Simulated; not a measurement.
# Timings for C2H5BClNSi: B3LYP and ωB97

C2H5BClNSi has 11 atoms, and is taken here with a charge of −1 and with spin multiplicity 2. A run at the ωB97/def2-TZVPP level (278 basis functions) took 12 s, on 4 threads of an Arm Neoverse N1. Every run below took under a minute.

Neighbour distances include: C–Cl 1.70 Å, Si–C 1.85 Å, B–N 1.39 Å, C–C 1.34 Å. Single points, run with an electronic-structure code. Each run used 4 threads of an Arm Neoverse N1.
- B3LYP-D3(BJ) (6-31G, 72 functions; unrestricted; also forces): 11 s; energy −908.35912 hartree
- ωB97 (def2-TZVPP, 278 functions; restricted open-shell): 12 s; energy −908.50593 hartree

No ratio is drawn from the two times, since the runs differ in settings.

The ωB97/def2-TZVPP run was launched with `dft run in.yaml --threads 4 --pin off --events-out ev --progress --plain --max-ram 10444MiB`.

Each time is the wall time of a single run on a host shared with other jobs, which makes it rough. The program was a development build of December 2026, and later builds may differ in speed. Unless noted, its times include a search for a lower state from other starts. Results belong to these settings; their convergence is not shown here.
